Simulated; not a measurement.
How long does RPA@PBE take for Ge18NH28?

Ge18NH28 has 47 atoms, and is taken here as neutral and with spin multiplicity 2. A run at the RPA@PBE/def2-SVP level (730 basis functions) needed 39 s, on one NVIDIA H100 GPU and 11 threads of an AMD EPYC 7R13 (Zen 3), building on an earlier run. Every run below took under a minute.

Neighbour distances: Ge–Ge 2.42 to 2.44 Å, Ge–N 1.87 Å, Ge–H 1.54 to 1.56 Å, N–H 1.02 Å. Single points, run with an electronic-structure code. Settings: unrestricted; no search from other starts. Each one ran with one NVIDIA H100 GPU and 11 threads of an AMD EPYC 7R13 (Zen 3).

Method     Basis                       Energy (hartree)  Correlation energy (hartree)  Dipole (D)  Wall time  Notes
PBE-D4     def2-SVP (730 functions)    −37447.55085      –                             –           12 s       density fitting; started from an earlier run
r²SCAN-D4  def2-TZVP (1063 functions)  −37457.88051      –                             0.71        21 s       density fitting; started from an earlier run; also forces
HF         6-31G (551 functions)       −37421.36165      –                             –           19 s       density fitting
B3LYP-D4   6-31G (551 functions)       −37452.54968      –                             –           24 s       density fitting
PBE0-D4    def2-SVP (730 functions)    −37448.57729      –                             –           20 s       density fitting; started from an earlier run
MP2        def2-SVP (730 functions)    −37427.17391      −4.33578                      –           31 s       163 frozen orbitals; started from an earlier run
RPA@PBE    def2-SVP (730 functions)    −37428.91270      −6.46985                      –           39 s       163 frozen orbitals; started from an earlier run

No ratio to PBE-D4/def2-SVP is drawn for the higher levels, because of different settings or a start from an earlier run.

The RPA@PBE/def2-SVP run was launched with:
    dft run in.yaml --threads 11 --pin off --events-out ev --progress --plain --max-ram 174080MiB --backend cuda --devices 0, --max-vram 75GiB

Each time is the wall time of a single run on a shared host, where other jobs can slow it. The program was a development build of December 2026, and later builds may differ in speed. Results belong to these settings; their convergence is not shown here.
